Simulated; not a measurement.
# The cost of calculations on CH5GaGeO

CH5GaGeO has 9 atoms, and is taken here as neutral and with spin multiplicity 1. A run at the r²SCAN-D4/def2-SVP level (117 basis functions) took 1.8 s, on 2 threads of an Arm Neoverse V2. Every run below took under ten seconds.

Neighbour distances include: Ge–O 2.24 Å, Ga–O 1.87 Å, Ge–C 2.04 Å, Ge–H 1.72 Å. Single points, run with an electronic-structure code. Each run used 2 threads of an Arm Neoverse V2.
- r²SCAN-D4 (def2-SVP, 117 functions; no search from other starts): 1.8 s; energy −4117.53793 hartree
- HF (STO-3G, 51 functions): 1.1 s; energy −4066.70506 hartree

No ratio is drawn from the two times, since the runs differ in settings.

The r²SCAN-D4/def2-SVP run was launched with `dft run input.yaml --threads 2 --pin off --max-ram 4350MiB --events-out events.jsonl --progress --plain --runs-dir runs`.

Times are wall-clock times, each measured once on a shared host, where other jobs can slow it. The times of the program are those of a development build of December 2026. Unless noted, its times include a search for a lower state from other starts. The results hold for the settings shown, and need not be converged.
